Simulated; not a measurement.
# What HF and r²SCAN cost for C5H10FN

C5H10FN (SMILES CCCC(=N)CF) has 17 atoms, and is taken here as neutral and with spin multiplicity 1. A run at the r²SCAN-D4/def2-SVP level (148 basis functions) finished in 2.1 s, on 4 threads of an Arm Neoverse V1. Every run below took under ten seconds.

Neighbour distances include: C–F 1.37 Å, C–N 1.26 Å, C–C 1.50 to 1.53 Å, N–H 1.02 Å. Single points, run with an electronic-structure code. Each run used 4 threads of an Arm Neoverse V1.

| Method | Basis | Energy (hartree) | Wall time | Notes |
| --- | --- | --- | --- | --- |
| r²SCAN-D4 | def2-SVP (148 functions) | −350.66762 | 2.1 s | no search from other starts |
| HF | STO-3G (45 functions) | −344.59868 | 0.20 s |  |

No ratio is drawn from the two times, since the runs differ in settings.

The r²SCAN-D4/def2-SVP run was launched with `dft run input.yaml --threads 4 --pin off --max-ram 7830MiB --events-out events.jsonl --progress --plain --runs-dir runs`.

Times are wall-clock times, each measured once on a host shared with other jobs, which makes it rough. The program was a development build of December 2026, and later builds may differ in speed. Unless noted, its times include a search for a lower state from other starts. The results hold for the settings shown, and need not be converged.
